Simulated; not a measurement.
# VPb31S32: results and run times by method

The system is a supercell of composition VPb31S32 with a charge of +1 per cell. A run at the HSE06 level (64 atoms, 1×1×1 shifted k mesh) finished in 53 s, on one NVIDIA GB200 GPU and 8 threads of an Arm Neoverse V2.

Cell: 64 atoms, edges of 11.800 Å, angles of 90°, 25.67 Å³ per atom. Single point with forces, populations and analysis of states, run with an electronic-structure code. Settings: plane waves to 420 eV with PAW; a 1×1×1 shifted k mesh; no spin polarisation; symmetry off. HSE06 took 53 s on one NVIDIA GB200 GPU and 8 threads of an Arm Neoverse V2. Result: gap 1.61 eV, largest force 0.765 eV/Å.

The forces show that the atoms are well away from equilibrium.

Starting cell: 64 atoms, edges of 11.800 Å, angles of 90°, 25.67 Å³ per atom. Its atoms' positions may differ from those above. Relaxation of the atoms, computed with an electronic-structure code. Further output: populations. Settings: plane waves to 420 eV with PAW; a 1×1×1 shifted k mesh; spin-polarised; symmetry off. PBEsol took 25 s on one NVIDIA GB300 GPU and 8 threads of an Arm Neoverse V2. Result: gap 0.13 eV, net moment 2.00 μB.

The HSE06 run was launched with `dft run in.yaml --threads 8 --pin off --max-ram 118750MiB --runs-dir r --events-out ev --progress --plain --backend cuda --devices 0, --max-vram 170GiB`.

Each time is the wall time of a single run on a shared host, where other jobs can slow it. Other jobs may have used the GPU too. The program was a development build of December 2026, and later builds may differ in speed. With spin, its times can include a search for a lower state. Gaps lie between the cell's highest filled and lowest empty level on the k mesh. The results hold for the settings shown, and need not be converged.
